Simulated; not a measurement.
# Ge2SiH6 at 4 levels of theory: results, times and hardware

Ge2SiH6 has 9 atoms, and is taken here as neutral and with spin multiplicity 1. A run at the CCSD(T)/def2-SVP level (112 basis functions) finished in 6.9 s, on 2 threads of an Intel Xeon 6975P-C (Granite Rapids). Every run below took under ten seconds.

Neighbour distances: Ge–Ge 2.50 Å, Ge–Si 2.35 to 2.84 Å, Ge–H 1.53 to 1.60 Å, Si–H 1.49 to 1.60 Å. Single points, computed with an electronic-structure code. Each run used 2 threads of an Intel Xeon 6975P-C (Granite Rapids).
- PBE0 (def2-TZVPD, 205 functions; also forces): 5.1 s; energy −4446.43225 hartree, HOMO–LUMO gap 4.68 eV, dipole 0.71 D
- MP2 (def2-TZVPP, 222 functions; 23 frozen orbitals): 4.5 s; energy −4443.76418 hartree, correlation energy −0.64276 hartree
- CCSD(T) (def2-SVP, 112 functions; 23 frozen orbitals): 6.9 s; energy −4443.10684 hartree, correlation energy −0.61858 hartree

No ratio to PBE0/def2-TZVPD is drawn for MP2/def2-TZVPP or CCSD(T)/def2-SVP, since the runs differ in settings.

Another geometry was used too. Neighbour distances: Ge–Ge 2.41 Å, Ge–Si 2.50 to 2.83 Å, Ge–H 1.58 to 1.61 Å, Si–H 1.47 Å. Single point, run with an electronic-structure code. Settings: def2-SVP (112 functions); no search from other starts. r²SCAN-D4 took 1.2 s on 2 threads of an Intel Xeon 6975P-C (Granite Rapids). Result: energy −4446.40073 hartree, HOMO–LUMO gap 2.81 eV.

The CCSD(T)/def2-SVP run was launched with `dft run input.yaml --threads 2 --pin off --max-ram 4350MiB --events-out events.jsonl --progress --plain --runs-dir runs`.

Times are wall-clock times, each measured once on a host shared with other jobs, which makes it rough. The program was a development build of December 2026, and later builds may differ in speed. Unless noted, its times include a search for a lower state from other starts. Results belong to these settings; their convergence is not shown here.
